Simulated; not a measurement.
# The cost of calculations on SrSe2

SrSe2 has 3 atoms, and is taken here as neutral and with spin multiplicity 3, which need not be its ground state. A run at the PBE0-D4/def2-TZVPD level (147 basis functions) took 25 s, on 4 threads of an Arm Neoverse V2.

Neighbour distances: Sr–Se 2.74 Å. Single points, run with an electronic-structure code. Settings: def2-TZVPD (147 functions); unrestricted; no search from other starts; core potential. Each one ran with 4 threads of an Arm Neoverse V2.
- PBE-D4 (started from an earlier run): 16 s; energy −4833.13745 hartree
- r²SCAN-D4 (started from an earlier run): 58 s; energy −4833.84504 hartree
- PBE0-D4: 25 s; energy −4833.28092 hartree

No ratio to PBE-D4 is drawn for r²SCAN-D4 or PBE0-D4, because of different settings or a start from an earlier run.

The PBE0-D4 run was launched with `dft run in.yaml --threads 4 --pin off --events-out ev --progress --plain --max-ram 3916MiB`.

Times are wall-clock times, each measured once on a host shared with other jobs, which makes it rough. The program was a development build of December 2026, and later builds may differ in speed. The results hold for the settings shown, and need not be converged.
